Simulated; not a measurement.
# The cost of calculations on BSnNH4

BSnNH4 has 7 atoms, and is taken here with a charge of +1 and with spin multiplicity 2. A run at the CCSD(T)/def2-TZVPP level (168 basis functions) took 2.9 min, on 2 threads of an Arm Neoverse V2. Every run below took under five minutes.

Neighbour distances include: Sn–N 2.17 Å, B–Sn 2.25 Å, B–N 1.33 Å, Sn–H 1.72 Å. Single points, run with an electronic-structure code. Settings: unrestricted; core potential. Each run used 2 threads of an Arm Neoverse V2.

| Method | Basis | Energy (hartree) | Correlation energy (hartree) | Wall time | Notes |
| --- | --- | --- | --- | --- | --- |
| PBE-D4 | def2-TZVPP (168 functions) | −295.88675 | – | 3.4 s |  |
| r²SCAN-D4 | def2-TZVPP (168 functions) | −296.02940 | – | 9.0 s |  |
| B3LYP-D4 | def2-TZVPP (168 functions) | −296.08225 | – | 5.5 s |  |
| PBE0-D4 | def2-TZVPP (168 functions) | −295.90093 | – | 4.1 s |  |
| ωB97M-V | def2-TZVPP (168 functions) | −295.90562 | – | 14 s |  |
| B2PLYP | def2-TZVPP (168 functions) | −295.71380 | – | 12 s | 6 frozen orbitals |
| MP2 | def2-QZVPP (316 functions) | −295.36710 | −0.83589 | 28 s | 6 frozen orbitals |
| CCSD(T) | def2-TZVPP (168 functions) | −295.17287 | −0.64771 | 2.9 min | 6 frozen orbitals |

No ratio to PBE-D4/def2-TZVPP is drawn for the higher levels, because of different settings or searches for a lower state.

The CCSD(T)/def2-TZVPP run was launched with `dft run in.yaml --threads 2 --pin off --events-out ev --progress --plain --max-ram 4352MiB`.

Times are wall-clock times, each measured once on a shared host, where other jobs can slow it. The program was a development build of December 2026, and later builds may differ in speed. Unless noted, its times include a search for a lower state from other starts. The results hold for the settings shown, and need not be converged.
